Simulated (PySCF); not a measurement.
# C6H6O at 2 levels of theory: results, times and hardware

C6H6O (SMILES C#CC=COC=C) has 13 atoms, and is taken here as neutral and with spin multiplicity 1. An NMR calculation at the BHandHLYP level (222 basis functions) took 24 s in PySCF, on 1 thread of an Arm Neoverse V1. Every run below took under a minute.

Neighbour distances: C–O 1.35 to 1.36 Å, C–C 1.20 to 1.41 Å, C–H 1.05 to 1.09 Å. NMR calculations, computed with PySCF 2.14.0 (with in-house routines). Settings: density fitting. Each one ran with 1 thread of an Arm Neoverse V1.

| Method | Basis | Mean C shielding (ppm) | Mean H shielding (ppm) | HOMO–LUMO gap (eV) | Wall time |
| --- | --- | --- | --- | --- | --- |
| BHandHLYP | Sadlej pVTZ (222 functions) | 84.1 | 26.93 | 7.46 | 24 s |
| PBE0 | pcSseg-0 (75 functions) | 74.7 | 27.99 | 5.74 | 4.3 s |

No ratio is drawn from the two times, since the runs differ in settings.

Each time is the wall time of a single run on a shared host, where other jobs can slow it. The results hold for the settings shown, and need not be converged.
